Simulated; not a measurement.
# AlSeCl2F at 3 levels of theory: results, times and hardware

AlSeCl2F has 5 atoms, and is taken here as neutral and with spin multiplicity 3, which need not be its ground state. A run at the CCSD(T)/def2-SVP level (100 basis functions) took 51 s, on 1 thread of an Intel Xeon at 2.7 GHz. Every run below took under a minute.

Neighbour distances: Al–Se 2.49 Å, Al–Cl 2.10 to 2.15 Å, Al–F 1.66 Å. Single points, computed with an electronic-structure code. Settings: unrestricted. Each run used 1 thread of an Intel Xeon at 2.7 GHz.

| Method | Basis | Energy (hartree) | Correlation energy (hartree) | Wall time | Notes |
| --- | --- | --- | --- | --- | --- |
| MP2 | def2-TZVPP (205 functions) | −3661.42397 | −0.92148 | 36 s | 25 frozen orbitals |
| CCSD(T) | def2-SVP (100 functions) | −3660.42538 | −0.74877 | 51 s | 25 frozen orbitals |

No ratio is drawn from the two times, since the runs differ in settings.

Another geometry was used too. Neighbour distances: Al–Se 2.53 Å, Al–Cl 2.04 to 2.07 Å, Al–F 1.66 Å. Single point, computed with an electronic-structure code. Settings: def2-SVP (100 functions); unrestricted; no search from other starts. r²SCAN-D4 took 6.0 s on 1 thread of an Intel Xeon at 2.7 GHz. Result: energy −3663.54477 hartree.

The CCSD(T)/def2-SVP run was launched with `dft run input.yaml --threads 1 --pin off --max-ram 2610MiB --events-out events.jsonl --progress --plain --runs-dir runs`.

Each time is the wall time of a single run on a host shared with other jobs, which makes it rough. The program was a development build of December 2026, and later builds may differ in speed. Unless noted, its times include a search for a lower state from other starts. The results hold for the settings shown, and need not be converged.
